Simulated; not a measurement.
# Cu2Br4: results and run times by method

Cu2Br4 has 6 atoms, and is taken here with a charge of −1 and with spin multiplicity 2. A run at the PBE0-D4/def2-SVP level (190 basis functions) finished in 32 s, on 4 threads of an Intel Xeon Platinum 8259CL (Cascade Lake). Every run below took under five minutes.

Neighbour distances: Cu–Br 2.25 to 2.36 Å, Cu–Cu 2.65 Å. Single points, run with an electronic-structure code. Settings: def2-SVP (190 functions); unrestricted; no search from other starts. Each one ran with 4 threads of an Intel Xeon Platinum 8259CL (Cascade Lake).
- PBE-D4 (started from an earlier run): 10 s; energy −13574.26551 hartree
- BHLYP-D4 (started from an earlier run): 53 s; energy −13576.14241 hartree
- PBE0-D4: 32 s; energy −13574.62671 hartree

No ratio to PBE-D4 is drawn for BHLYP-D4 or PBE0-D4, because of different settings or a start from an earlier run.

The starting geometry is the same as above. Geometry optimisation, run with an electronic-structure code. Settings: def2-SVPD (232 functions); unrestricted; no search from other starts. r²SCAN-D4 took 3.0 min on 4 threads of an Intel Xeon Platinum 8259CL (Cascade Lake). Result: energy −13576.31376 hartree.

The PBE0-D4/def2-SVP run was launched with `dft run in.yaml --threads 4 --pin off --events-out ev --progress --plain --max-ram 4787MiB`.

Each time is the wall time of a single run on a host shared with other jobs, which makes it rough. The times of the program are those of a development build of December 2026. Results belong to these settings; their convergence is not shown here.
